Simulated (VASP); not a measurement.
# How long does HSE06 take for In2Sb2?

The system is an interface cell of composition In2Sb2. A run at the HSE06 level (4 atoms, 4×4×2 k mesh) needed 28 min in VASP, with 1 MPI rank on an AMD EPYC (Zen 5).

Cell: 4 atoms, edges of 4.610, 4.610 and 6.510 Å, angles of 90°. Single points with forces and stress, computed with VASP 6.6.1. Settings: no spin polarisation.
- PBEsol (plane waves to 400 eV with PAW (In_d, Sb); 6×6×4 mesh): 28 s with 1 MPI rank on an Intel Xeon Platinum 8481C (Sapphire Rapids); no gap
- r²SCAN (plane waves to 440 eV with PAW (In_d, Sb); 4×4×2 mesh; also fields on a grid): 1.8 min with 1 MPI rank on an Intel Xeon Platinum 8481C (Sapphire Rapids); gap 0.12 eV
- HSE06 (plane waves to 400 eV with PAW (In_d, Sb); 4×4×2 mesh; also fields on a grid): 28 min with 1 MPI rank on an AMD EPYC (Zen 5); gap 0.40 eV

No ratio to PBEsol is drawn for r²SCAN or HSE06, since the runs differ in hardware or settings. The times of r²SCAN and HSE06 include a first step with PBE, which took 26 s and 18 s.

Each step of the HSE06 run was launched with `mpirun -np 1 vasp_std > vasp.out`.

Each time is the wall time of a single run on a shared host, where other jobs can slow it. Gaps lie between the cell's highest filled and lowest empty level on the k mesh. The results hold for the settings shown, and need not be converged.
